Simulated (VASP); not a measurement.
# Cs3B4 at 2 levels of theory: results, times and hardware

The system is a crystal of composition Cs3B4. A run at the r²SCAN+SOC level (7 atoms, 6×6×6 k mesh) finished in 41 min in VASP, with 1 MPI rank on an Intel Xeon.

Cell: 7 atoms, space group P-43m, edges of 5.979 Å, angles of 90°, 30.53 Å³ per atom. Single points with forces and stress, computed with VASP 6.6.1. Settings: a 6×6×6 k mesh.

| Method | Basis | Gap (eV) | Pressure (GPa) | Largest force (eV/Å) | Wall time | Hardware | Notes |
| --- | --- | --- | --- | --- | --- | --- | --- |
| PBE | PAW (B, Cs_sv), 520 eV | none | 0.1 | 0.021 | 77 s | 1 MPI rank, Intel Xeon 6975P-C (Granite Rapids) | no spin polarisation |
| r²SCAN+SOC | PAW (B, Cs_sv), 550 eV | – | −0.1 | 0.080 | 41 min | 1 MPI rank, Intel Xeon | noncollinear spin; also populations |

No cost ratio is given, since the runs differ in hardware and settings. The time of r²SCAN+SOC includes a first step with PBE, which took 11 min. A busy host probably lengthened the run of PBE.

Each step of the r²SCAN+SOC run was launched with `mpirun -np 1 vasp_ncl > vasp.out`.

Times are wall-clock times, each measured once on a host shared with other jobs, which makes it rough. Results belong to these settings; their convergence is not shown here.
